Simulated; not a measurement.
# The cost of calculations on Os3

Os3 has 3 atoms, and is taken here as neutral and with spin multiplicity 5, which need not be its ground state. A run at the RPA@PBE/def2-TZVP level (120 basis functions) finished in 2.1 s, on 4 threads of an AMD EPYC 9R45 (Zen 5), building on an earlier run.

Neighbour distances: Os–Os 2.21 to 2.38 Å. Single points, computed with an electronic-structure code. Settings: def2-TZVP (120 functions); unrestricted; core potential; started from an earlier run. Hardware for each run: 4 threads of an AMD EPYC 9R45 (Zen 5).

| Method | Energy (hartree) | Correlation energy (hartree) | Wall time | Notes |
| --- | --- | --- | --- | --- |
| LDA | −271.56245 | – | 1.1 s | no search from other starts |
| PBE-D4 | −272.09527 | – | 1.7 s | no search from other starts |
| r²SCAN-D4 | −272.05823 | – | 5.0 s | no search from other starts |
| HF | −269.37327 | – | 1.9 s | no search from other starts |
| PBE0-D4 | −271.86405 | – | 36 s |  |
| ωB97M-V | −271.54958 | – | 18 s | no search from other starts |
| ωB97X-V | −271.70135 | – | 15 s | no search from other starts |
| B2PLYP | −271.40565 | – | 3.5 s | no frozen orbitals; no search from other starts |
| RPA@PBE | −270.99178 | −1.81438 | 2.1 s | no frozen orbitals; no search from other starts |

No ratio to PBE-D4 is drawn for the higher levels, because of different settings or a start from an earlier run. ⟨S²⟩ of the unrestricted determinant reaches 8.54, against 6.00 for a pure spin state.

The RPA@PBE run was launched with `dft run in.yaml --threads 4 --pin off --events-out ev --progress --plain --max-ram 3916MiB`.

Times are wall-clock times, each measured once on a shared host, where other jobs can slow it. The times of the program are those of a development build of December 2026. Unless noted, its times include a search for a lower state from other starts. Results belong to these settings; their convergence is not shown here.
